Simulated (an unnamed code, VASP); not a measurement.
# BaH6Te at 2 levels of theory: results, times and hardware

The system is a crystal of composition BaH6Te. A relaxation of cell and atoms at the r²SCAN+rVV10 level (8 atoms, 4×4×4 k mesh) finished in 18 min in VASP, with 1 MPI rank on an Intel Xeon 6975P-C (Granite Rapids).

Starting cell: 8 atoms, space group Fm-3m, edges of 6.387 Å, angles of 60°, 23.03 Å³ per atom. Relaxation of cell and atoms, computed with VASP 6.6.1. Settings: plane waves to 600 eV with PAW (Ba_sv, H, Te); a 4×4×4 k mesh; no spin polarisation. r²SCAN+rVV10 took 18 min with 1 MPI rank on an Intel Xeon 6975P-C (Granite Rapids). Result: relaxed volume 23.50 Å³/atom, gap 1.58 eV.

The time of r²SCAN+rVV10 includes a first step with PBE, which took 42 s.

Starting cell: 8 atoms, space group Fm-3m, edges of 5.688 Å, angles of 60°, 16.27 Å³ per atom. Relaxation of cell and atoms, run with the unnamed code. Settings: plane waves to 420 eV with PAW; a 4×4×4 k mesh; no spin polarisation; PBEsol. Result: relaxed volume 23.03 Å³/atom, gap 1.47 eV.

Each step of the r²SCAN+rVV10 run was launched with `mpirun -np 1 vasp_std > vasp.out`.

Each time is the wall time of a single run on a shared host, where other jobs can slow it. The unnamed code was a development build of December 2026. Gaps are read on the k mesh, which can miss the band edges. Results belong to these settings; their convergence is not shown here.
